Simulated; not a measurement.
# OsAl2: results and run times by method

The system is a crystal of composition OsAl2. A relaxation of cell and atoms at the r²SCAN+rVV10 level (3 atoms, 8×8×8 k mesh) finished in 35 s, on 2 threads of an Intel Xeon at 2.5 GHz (Skylake/Cascade Lake).

Starting cell: 3 atoms, space group Fm-3m, edges of 4.138 Å, angles of 60°, 16.71 Å³ per atom. Relaxation of cell and atoms, computed with an electronic-structure code. Settings: plane waves to 500 eV with PAW; an 8×8×8 k mesh; no spin polarisation. r²SCAN+rVV10 took 35 s on 2 threads of an Intel Xeon at 2.5 GHz (Skylake/Cascade Lake). Result: relaxed volume 16.65 Å³/atom, no gap.

Starting cell: 3 atoms, space group Fm-3m, edges of 3.881 Å, angles of 60°, 13.78 Å³ per atom. Relaxation of cell and atoms, run with an electronic-structure code. Further output: fields on a grid. Settings: plane waves to 420 eV with PAW; a 6×6×6 k mesh; no spin polarisation. PBEsol took 16 s on 2 threads of an Intel Xeon at 2.5 GHz (Skylake/Cascade Lake). Result: relaxed volume 16.71 Å³/atom, no gap.

The r²SCAN+rVV10 run was launched with `dft run input.yaml --threads 2 --pin off --max-ram 2211MiB --backend cpu --events-out ev --progress --plain --runs-dir out`.

Each time is the wall time of a single run on a shared host, where other jobs can slow it. The times of the program are those of a development build of December 2026. The results hold for the settings shown, and need not be converged.
